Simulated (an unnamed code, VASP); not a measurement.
# How long does r²SCAN take for Ba2CuSbO6?

The system is a crystal of composition Ba2CuSbO6. A run at the r²SCAN+U level (10 atoms, 5×5×5 k mesh) needed 8.4 min in VASP, with 1 MPI rank on an Intel Xeon Platinum 8488C (Sapphire Rapids).

Starting cell: 10 atoms, space group Fm-3m, edges of 5.529 Å, angles of 60°, 11.95 Å³ per atom. Relaxation of cell and atoms, run with the unnamed code. Further output: DOS, Bader charges, populations and fields on a grid. Settings: plane waves to 420 eV with PAW; a 5×5×5 k mesh; spin-polarised; started from an earlier run; LDA on 2 threads of an Arm Neoverse V2. Result: relaxed volume 12.60 Å³/atom, no gap, net moment 0.46 μB.

Another cell: 10 atoms, space group Fm-3m, edges of 5.532 Å, angles of 60°, 11.97 Å³ per atom. Single point with forces, stress and populations, run with VASP 6.6.1. Settings: plane waves to 660 eV with PAW (Ba_sv, Cu, O, Sb); a 5×5×5 k mesh; spin-polarised. r²SCAN+U (U = 5.67 eV on Cu) took 8.4 min with 1 MPI rank on an Intel Xeon Platinum 8488C (Sapphire Rapids). Result: no gap, pressure 17.1 GPa, largest force 0.714 eV/Å, net moment 1.98 μB.

The forces show that the atoms are well away from equilibrium. The time of r²SCAN+U includes a first step with PBE, which took 2.8 min.

Each step of the r²SCAN+U run was launched with `mpirun -np 1 vasp_std > vasp.out`.

Times are wall-clock times, each measured once on a shared host, where other jobs can slow it. Results belong to these settings; their convergence is not shown here.
